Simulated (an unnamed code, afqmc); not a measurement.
# What PBE and CCSD(T) cost for AlPN

AlPN has 3 atoms, and is taken here as neutral and with spin multiplicity 4, which need not be its ground state. A run at the CCSD(T)/def2-QZVPP level (197 basis functions) finished in 57 s in the unnamed code, on 4 threads of an Arm Neoverse V2.

Neighbour distances: Al–P 2.36 Å, P–N 1.69 Å, Al–N 1.76 Å. The geometry need not be a minimum. Single points, computed with the unnamed code.

| Method | Basis | Energy (hartree) | Correlation energy (hartree) | Wall time | Hardware | Notes |
| --- | --- | --- | --- | --- | --- | --- |
| LDA | cc-pVDZ (50 functions) | −635.67549 | – | 3.3 s | 1 thread, Arm Neoverse V1 | unrestricted |
| PBE | cc-pVDZ (50 functions) | −638.07782 | – | 6.5 s | 1 thread, Arm Neoverse V1 | unrestricted |
| r²SCAN | cc-pVDZ (50 functions) | −638.35117 | – | 4.5 s | 1 thread, Intel Xeon Platinum 8375C (Ice Lake) | unrestricted |
| HF | cc-pVDZ (50 functions) | −637.02474 | – | 1.7 s | 1 thread, Arm Neoverse V1 | unrestricted |
| B3LYP | cc-pVDZ (50 functions) | −638.45934 | – | 2.1 s | 1 thread, Arm Neoverse V1 | unrestricted |
| PBE0 | cc-pVDZ (50 functions) | −638.12292 | – | 2.2 s | 1 thread, Intel Xeon Platinum 8375C (Ice Lake) | unrestricted |
| ωB97M-V | cc-pVDZ (50 functions) | −638.37642 | – | 7.5 s | 1 thread, Intel Xeon Platinum 8375C (Ice Lake) | unrestricted |
| PBE-QIDH | cc-pVDZ (50 functions) | −637.90593 | – | 3.6 s | 1 thread, Arm Neoverse V1 | 11 frozen orbitals; unrestricted |
| MP2 | cc-pVDZ (50 functions) | −637.30511 | −0.28037 | 2.4 s | 1 thread, Arm Neoverse V1 | 11 frozen orbitals; unrestricted; also forces |
| RPA@PBE | cc-pVDZ (50 functions) | −637.48064 | −0.49067 | 9.0 s | 1 thread, Arm Neoverse V1 | 11 frozen orbitals; unrestricted |
| MRCISD+Q(7,8) | STO-3G (23 functions) | −629.67359 | – | 6.0 s | 1 thread, Arm Neoverse V1 | frozen core; restricted open-shell |
| CCSD(T) | def2-TZVPP (115 functions) | −637.46786 | −0.39876 | 9.5 s | 1 × NVIDIA H100 + 2 threads, AMD EPYC 7R13 (Zen 3) | 11 frozen orbitals; unrestricted |
| CCSD(T) | def2-QZVPP (197 functions) | −637.51278 | −0.42408 | 57 s | 4 threads, Arm Neoverse V2 | 11 frozen orbitals; unrestricted |
| CCSDT(Q) | cc-pVDZ (50 functions) | −637.35125 | −0.32650 | 54 s | 1 thread, Arm Neoverse V1 | 11 frozen orbitals; unrestricted |

No ratio to PBE/cc-pVDZ is drawn for the higher levels, because of different hardware or settings or searches for a lower state. The T1 diagnostic reaches 0.054, so coupled cluster is less dependable here than usual.

The geometry is the same as above. Single point, computed with afqmc (an in-house AFQMC program). Settings: cc-pVDZ (50 functions); unrestricted; 13 correlated electrons; integrals made beforehand. AFQMC/HF (phaseless, with the HF trial state; statistical error 2.98 millihartree) result: energy −637.34434 hartree.

The CCSD(T)/def2-QZVPP run was launched with `dft run in.yaml --threads 4 --pin off --events-out ev --progress --plain --max-ram 9574MiB`.

Each time is the wall time of a single run on a shared host, where other jobs can slow it. Other jobs may have used the GPU too. The times of the unnamed code are those of a development build of December 2026. Unless noted, its times include a search for a lower state from other starts. Results belong to these settings; their convergence is not shown here.
